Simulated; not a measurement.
# C5H9BS: results and run times by method

C5H9BS (SMILES C=CC=CSBC) has 16 atoms, and is taken here as neutral and with spin multiplicity 1. A run at the CCSD(T)/def2-SVP level (147 basis functions) took 26 s, on 4 threads of an Arm Neoverse V2. Every run below took under a minute.

Neighbour distances include: C–S 1.78 Å, B–S 1.79 Å, C–C 1.35 to 1.45 Å, B–C 1.56 Å. Single points, computed with an electronic-structure code. Hardware for each run: 4 threads of an Arm Neoverse V2.
- MP2 (def2-TZVPP, 354 functions; 11 frozen orbitals): 9.0 s; energy −617.96802 hartree, correlation energy −1.09706 hartree
- CCSD(T) (def2-SVP, 147 functions; 11 frozen orbitals): 26 s; energy −617.49840 hartree, correlation energy −1.00486 hartree

No ratio is drawn from the two times, since the runs differ in settings.

Another geometry was used too. Neighbour distances include: C–S 1.77 Å, B–S 1.77 Å, C–C 1.33 to 1.44 Å, B–C 1.57 Å. Single point, computed with an electronic-structure code. Settings: def2-SVP (147 functions); no search from other starts. r²SCAN-D4 took 1.6 s on 4 threads of an Arm Neoverse V2. Result: energy −618.52066 hartree.

The CCSD(T)/def2-SVP run was launched with `dft run input.yaml --threads 4 --pin off --max-ram 7830MiB --events-out events.jsonl --progress --plain --runs-dir runs`.

Times are wall-clock times, each measured once on a shared host, where other jobs can slow it. The program was a development build of December 2026, and later builds may differ in speed. Unless noted, its times include a search for a lower state from other starts. The results hold for the settings shown, and need not be converged.
